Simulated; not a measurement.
Timings for In32P31: PBEsol and HSE06

The system is a supercell of composition In32P31 with a charge of −1 per cell. A run at the HSE06 level (63 atoms, 1×1×1 shifted k mesh) finished in 27 s, on one NVIDIA GB200 GPU and 8 threads of an Arm Neoverse V2.

Cell: 63 atoms, edges of 11.756 Å, angles of 90°, 25.79 Å³ per atom. Single point with forces, populations and analysis of states, run with an electronic-structure code. Settings: plane waves to 420 eV with PAW; a 1×1×1 shifted k mesh; no spin polarisation; symmetry off. HSE06 took 27 s on one NVIDIA GB200 GPU and 8 threads of an Arm Neoverse V2. Result: largest force 0.172 eV/Å.

At one k point in this cell, the results of HSE06 may be off.

Starting cell: 63 atoms, edges of 11.756 Å, angles of 90°, 25.79 Å³ per atom. Its atoms' positions may differ from those above. Relaxation of the atoms, run with an electronic-structure code. Further output: populations. Settings: plane waves to 420 eV with PAW; a 1×1×1 shifted k mesh; no spin polarisation; symmetry off. PBEsol took 4.5 s on one NVIDIA GB200 GPU and 8 threads of an Arm Neoverse V2. Result: gap 0.46 eV.

The HSE06 run was launched with:
    dft run in.yaml --threads 8 --pin off --max-ram 118750MiB --runs-dir r --events-out ev --progress --plain --backend cuda --devices 0, --max-vram 170GiB

Each time is the wall time of a single run on a host shared with other jobs, which makes it rough. Other jobs may have used the GPU too. The times of the program are those of a development build of December 2026. Gaps lie between the cell's highest filled and lowest empty level on the k mesh. Results belong to these settings; their convergence is not shown here.
